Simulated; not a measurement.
The cost of calculations on Cu5

Cu5 has 5 atoms, and is taken here with a charge of −1 and with spin multiplicity 3, which need not be its ground state. A run at the MP2/def2-TZVPD level (240 basis functions) finished in 35 s, on 4 threads of an Arm Neoverse V2, building on an earlier run. Every run below took under a minute.

Neighbour distances: Cu–Cu 2.39 to 2.44 Å. Single points, computed with an electronic-structure code. Settings: unrestricted; no search from other starts. Hardware for each run: 4 threads of an Arm Neoverse V2.

Method     Basis                       Energy (hartree)  Correlation energy (hartree)  Wall time  Notes
PBE-D4     def2-TZVPD (240 functions)  −8201.59281       –                             10 s       started from an earlier run
revPBE-D4  def2-TZVPD (240 functions)  −8202.30623       –                             11 s       started from an earlier run
r²SCAN-D4  def2-TZVPD (240 functions)  −8202.71724       –                             30 s       started from an earlier run
HF         STO-3G (90 functions)       −8102.56001       –                             24 s
PBE0-D4    def2-TZVPD (240 functions)  −8201.52969       –                             25 s       started from an earlier run
PBE-QIDH   def2-TZVPD (240 functions)  −8200.07999       –                             49 s       45 frozen orbitals; started from an earlier run
MP2        def2-TZVPD (240 functions)  −8196.91649       −2.24473                      35 s       45 frozen orbitals; started from an earlier run

No ratio to PBE-D4/def2-TZVPD is drawn for the higher levels, because of a start from an earlier run. The highest filled level lies above zero in at least one run, where the extra charge is then held only by the finite basis. ⟨S²⟩ of the unrestricted determinant reaches 8.20, against 2.00 for a pure spin state.

The MP2/def2-TZVPD run was launched with:
    dft run in.yaml --threads 4 --pin off --events-out ev --progress --plain --max-ram 4787MiB

Times are wall-clock times, each measured once on a host shared with other jobs, which makes it rough. The times of the program are those of a development build of December 2026. The results hold for the settings shown, and need not be converged.
